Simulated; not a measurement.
# Timings for TmOCl: PBE, r²SCAN and more

The system is a crystal of composition TmOCl. A run at the r²SCAN level (6 atoms, 6×6×6 k mesh) finished in 60 s, on 8 threads of an Arm Neoverse V2.

Cell: 6 atoms, space group R-3m, edges of 9.620 Å, angles of 22.3°, 18.68 Å³ per atom. Single points with forces, stress and populations, run with an electronic-structure code. Settings: a 6×6×6 k mesh.

| Method | Basis | Gap (eV) | Pressure (GPa) | Largest force (eV/Å) | Wall time | Hardware | Notes |
| --- | --- | --- | --- | --- | --- | --- | --- |
| LDA+U | PAW, 420 eV | 0.43 | −2.9 | 0.385 | 10 s | 4 threads, Arm Neoverse V2 | U = 4 eV on Tm; no spin polarisation |
| PBE+U+SOC | fully relativistic PAW, 420 eV | 2.00 | 4.2 | – | 2.8 min | 8 threads, Arm Neoverse V2 | U = 4 eV on Tm; noncollinear spin |
| r²SCAN | PAW, 500 eV | 1.28 | 2.1 | – | 60 s | 8 threads, Arm Neoverse V2 | spin-polarised; also fields on a grid |

No ratio to PBE+U+SOC is drawn for r²SCAN, since the runs differ in settings.

The r²SCAN run was launched with `dft run input.yaml --threads 8 --pin off --max-ram 12288MiB --backend cpu --events-out ev --progress --plain --runs-dir out`.

Each time is the wall time of a single run on a shared host, where other jobs can slow it. The times of the program are those of a development build of December 2026. With spin, its times can include a search for a lower state. Gaps are read on the k mesh, which can miss the band edges. Some runs may not have reached the lowest state. Results belong to these settings; their convergence is not shown here.
